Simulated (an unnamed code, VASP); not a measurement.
# Ba2WZnO6 at 4 levels of theory: results, times and hardware

The system is a crystal of composition Ba2WZnO6. A run at the HSE06 level (10 atoms, 4×4×4 k mesh) took 65 s in the unnamed code, on one NVIDIA H100 GPU and 2 threads of an AMD EPYC 7R13 (Zen 3).

Cell: 10 atoms, space group Fm-3m, edges of 5.746 Å, angles of 60°, 13.42 Å³ per atom. Single points with forces and stress, run with the unnamed code. Settings: no spin polarisation.

| Method | Basis | k mesh | Gap (eV) | Pressure (GPa) | Largest force (eV/Å) | Wall time | Hardware | Notes |
| --- | --- | --- | --- | --- | --- | --- | --- | --- |
| PBE | PAW, 420 eV | 6×6×6 | 3.11 | 4.1 | 0.222 | 5.7 s | 2 threads, AMD EPYC 7R13 (Zen 3) | also bands on a path |
| r²SCAN | PAW, 500 eV | 4×4×4 | 3.45 | 0.0 | 0.003 | 5.9 s | 2 threads, Arm Neoverse V1 |  |
| HSE06 | PAW, 420 eV | 4×4×4 | 4.51 | −1.3 | 0.374 | 65 s | 1 × NVIDIA H100 + 2 threads, AMD EPYC 7R13 (Zen 3) | also bands on a path and fields on a grid |
| PBE0 | PAW, 420 eV | 4×4×4 | 5.27 | −1.3 | 0.365 | 55 s | 1 × NVIDIA H100 + 2 threads, AMD EPYC 7R13 (Zen 3) | also bands on a path |

No ratio to PBE is drawn for r²SCAN, HSE06 or PBE0, since the runs differ in hardware and settings.

Starting cell: 10 atoms, space group Fm-3m, edges of 5.832 Å, angles of 60°, 14.02 Å³ per atom. Relaxation of cell and atoms, run with VASP 6.6.1. Settings: plane waves to 600 eV with PAW (Ba_sv, O, W_sv, Zn); a 6×6×6 k mesh; no spin polarisation; r²SCAN with 1 MPI rank on an AMD EPYC (Zen 4). Result: relaxed volume 13.58 Å³/atom, gap 3.42 eV.

r²SCAN includes a first step with PBE.

Each step of the r²SCAN (VASP) run was launched with `mpirun -np 1 vasp_std > vasp.out`.

Each time is the wall time of a single run on a host shared with other jobs, which makes it rough. Other jobs may have used the GPU too. The times of the unnamed code are those of a development build of December 2026. Gaps are read on the k mesh, which can miss the band edges. Results belong to these settings; their convergence is not shown here.
